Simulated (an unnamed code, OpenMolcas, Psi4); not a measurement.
# Timings for CClFGeN: PBE, CCSD(T) and more

CClFGeN has 5 atoms, and is taken here with a charge of +1 and with spin multiplicity 1. A run at the CCSD(T)/cc-pVDZ level (87 basis functions) took 16 s in the unnamed code, on 1 thread of an Intel Xeon 6975P-C (Granite Rapids).

Neighbour distances: Ge–Cl 2.13 Å, Ge–F 1.73 Å, Ge–C 1.93 Å, C–N 1.15 Å. Single points, run with the unnamed code. Settings: cc-pVDZ (87 functions). Each run used 1 thread of an Intel Xeon 6975P-C (Granite Rapids).

| Method | Energy (hartree) | Correlation energy (hartree) | HOMO–LUMO gap (eV) | Wall time | Notes |
| --- | --- | --- | --- | --- | --- |
| SVWN5 | −2723.48464 | – | 1.51 | 2.9 s |  |
| revPBE | −2729.24080 | – | 1.62 | 4.5 s |  |
| r²SCAN | −2729.39456 | – | 1.86 | 8.1 s |  |
| HF | −2726.25811 | – | 9.55 | 2.7 s |  |
| B3LYP | −2729.58096 | – | 3.09 | 5.4 s |  |
| HSE06 | −2728.89290 | – | 2.81 | 5.7 s |  |
| ωB97M-V | −2729.34595 | – | 7.80 | 35 s |  |
| B2PLYP | −2728.82344 | – | – | 8.1 s | 17 frozen orbitals |
| MP2 | −2726.95878 | −0.70067 | – | 3.3 s | 17 frozen orbitals |
| RPA@PBE | −2727.26437 | −1.08480 | – | 6.9 s | 17 frozen orbitals |
| CCSD(T) | −2727.00414 | −0.74603 | – | 16 s | 17 frozen orbitals |

At the same numerical settings on the same kind of machine, B2PLYP took about 2.8 times as long as SVWN5, MP2 about 1.1 times and RPA@PBE about 2.4 times. No ratio to SVWN5 is drawn for CCSD(T), since the runs differ in settings. MP2 gives 94 % of the correlation energy of CCSD(T).

The geometry is the same as above. Single points, computed with Psi4 1.11. Settings: cc-pVDZ (87 functions).

| Method | Energy (hartree) | Correlation energy (hartree) | HOMO–LUMO gap (eV) | Hardware | Notes |
| --- | --- | --- | --- | --- | --- |
| PBE | −2728.83707 | – | 1.59 | 1 thread, Intel Xeon 6975P-C (Granite Rapids) | also forces |
| r²SCAN | −2729.39432 | – | 1.86 | 1 thread, Intel Xeon Platinum 8259CL (Cascade Lake) | also forces |
| HF | −2726.25811 | – | 9.55 | 1 thread, Intel Xeon Platinum 8488C (Sapphire Rapids) |  |
| ωB97X | −2729.50911 | – | 7.90 | 1 thread, Intel Xeon 6975P-C (Granite Rapids) | also forces |
| DSD-PBEP86 | −2727.97179 | – | – | 1 thread, Intel Xeon Platinum 8259CL (Cascade Lake) | 17 frozen orbitals; density fitting for correlation |
| MP2 | −2726.95878 | −0.70067 | – | 1 thread, Intel Xeon Platinum 8488C (Sapphire Rapids) | 17 frozen orbitals |
| MP3 | −2726.96027 | −0.70216 | – | 1 thread, Intel Xeon Platinum 8259CL (Cascade Lake) | 17 frozen orbitals |
| CCSD | −2726.97581 | −0.71770 | – | 1 thread, Intel Xeon Platinum 8375C (Ice Lake) | 17 frozen orbitals |

MP2 gives 98 % of the correlation energy of CCSD.

The geometry is the same as above. Single points, computed with OpenMolcas 26.06. Settings: cc-pVDZ (87 functions). Each one ran with 1 thread of an Intel Xeon Platinum 8259CL (Cascade Lake).

| Method | Energy (hartree) | Correlation energy (hartree) | HOMO–LUMO gap (eV) | Notes |
| --- | --- | --- | --- | --- |
| PBE | −2728.83707 | – | 1.59 |  |
| r²SCAN | −2729.39444 | – | 1.86 |  |
| HF | −2726.25811 | – | 9.55 |  |
| B3LYP | −2729.58096 | – | 3.09 |  |
| B2PLYP | −2728.82344 | – | – | 17 frozen orbitals |
| MP2 | −2726.95878 | −0.70067 | – | 17 frozen orbitals |
| CCSD(T) | −2727.00414 | −0.74603 | – | 17 frozen orbitals |

MP2 gives 94 % of the correlation energy of CCSD(T).

The CCSD(T) (unnamed code) run was launched with `dft run job.yaml --threads 1 --pin off --max-ram 3480MiB --events-out events.jsonl --progress --plain --runs-dir runs`.

Times are wall-clock times, each measured once on a shared host, where other jobs can slow it. The times of the unnamed code are those of a development build of December 2026. Unless noted, its times include a search for a lower state from other starts. Results belong to these settings; their convergence is not shown here.
